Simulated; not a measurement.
# Rb2AgAlCl6: results and run times by method

The system is a crystal of composition Rb2AgAlCl6. A run at the r²SCAN level (10 atoms, 4×4×4 k mesh) needed 55 s, on 2 threads of an Arm Neoverse N1. Every run below took under a minute.

Cell: 10 atoms, space group Fm-3m, edges of 7.239 Å, angles of 60°, 26.82 Å³ per atom. Single points with forces and stress, run with an electronic-structure code. Settings: a 4×4×4 k mesh; no spin polarisation.
- PBE (plane waves to 500 eV with PAW; also Bader charges and fields on a grid): 46 s on 2 threads of an Arm Neoverse N1; gap 2.21 eV, pressure 0.0 GPa, largest force 0.024 eV/Å
- PBEsol (plane waves to 420 eV with PAW): 4.4 s on 2 threads of an Intel Xeon Platinum 8488C (Sapphire Rapids); gap 2.09 eV, pressure −2.0 GPa, largest force 0.047 eV/Å
- r²SCAN (plane waves to 500 eV with PAW; also Bader charges and fields on a grid): 55 s on 2 threads of an Arm Neoverse N1; gap 2.87 eV, pressure −1.3 GPa, largest force 0.039 eV/Å

No ratio to PBE is drawn for r²SCAN, since the runs differ in settings. From PBE to r²SCAN the gap goes from 2.21 to 2.87 eV.

The r²SCAN run was launched with `dft run input.yaml --threads 2 --pin off --max-ram 4096MiB --backend cpu --events-out ev --progress --plain --runs-dir out`.

Each time is the wall time of a single run on a shared host, where other jobs can slow it. The times of the program are those of a development build of December 2026. Gaps are read on the k mesh, which can miss the band edges. The results hold for the settings shown, and need not be converged.
